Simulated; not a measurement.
# How long does MP2 take for Si2H2F3?

Si2H2F3 has 7 atoms, and is taken here as neutral and with spin multiplicity 2. A run at the MP2/def2-SVP level (88 basis functions) took 1.3 s, on 1 thread of an Arm Neoverse V2. Every run below took under a minute.

Neighbour distances: Si–Si 2.30 Å, Si–F 1.61 Å, Si–H 1.49 Å. Single points, computed with an electronic-structure code. Settings: def2-SVP (88 functions); unrestricted. Each run used 1 thread of an Arm Neoverse V2.
- PBE: 3.3 s; energy −878.84585 hartree
- r²SCAN: 7.2 s; energy −879.25819 hartree
- HF: 1.1 s; energy −877.06984 hartree
- B3LYP: 3.9 s; energy −879.46597 hartree
- ωB97M-V: 17 s; energy −879.31283 hartree
- MP2 (13 frozen orbitals): 1.3 s; energy −877.79420 hartree, correlation energy −0.72436 hartree

No ratio to PBE is drawn for the higher levels, because of different settings or searches for a lower state.

The MP2 run was launched with `dft run molecule.yaml --threads 1 --pin off --max-ram 3480MiB --events-out events.jsonl --progress --plain --runs-dir runs`.

Times are wall-clock times, each measured once on a shared host, where other jobs can slow it. The program was a development build of December 2026, and later builds may differ in speed. Unless noted, its times include a search for a lower state from other starts. The results hold for the settings shown, and need not be converged.
